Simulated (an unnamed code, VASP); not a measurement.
# What PBE and r²SCAN cost for CdTe

The system is a crystal of composition CdTe. A run at the r²SCAN level (8 atoms, 4×4×4 k mesh) needed 11 min in VASP, with 1 MPI rank on an Intel Xeon Platinum 8259CL (Cascade Lake).

Starting cell: 8 atoms, space group I4/mcm, edges of 6.591 Å, angles of 106°, 106° and 116.6°, 27.22 Å³ per atom. Relaxation of cell and atoms, computed with the unnamed code. Settings: plane waves to 420 eV with PAW; a 3×3×3 k mesh; no spin polarisation; PBE. Result: relaxed volume 28.50 Å³/atom, gap 0.04 eV.

Another cell: 8 atoms, space group I4/mcm, edges of 6.871 Å, angles of 106°, 106° and 116.6°, 30.84 Å³ per atom. Single point with forces and stress, run with VASP 6.6.1. Settings: plane waves to 520 eV with PAW (Cd, Te); a 4×4×4 k mesh; no spin polarisation. r²SCAN took 11 min with 1 MPI rank on an Intel Xeon Platinum 8259CL (Cascade Lake). Result: no gap, pressure −0.3 GPa, largest force 1.105 eV/Å.

The forces show that the atoms are well away from equilibrium. The time of r²SCAN includes a first step with PBE, which took 2.3 min.

Each step of the r²SCAN run was launched with `mpirun -np 1 vasp_std > vasp.out`.

Times are wall-clock times, each measured once on a host shared with other jobs, which makes it rough. The unnamed code was a development build of December 2026. Gaps are read on the k mesh, which can miss the band edges. The results hold for the settings shown, and need not be converged.
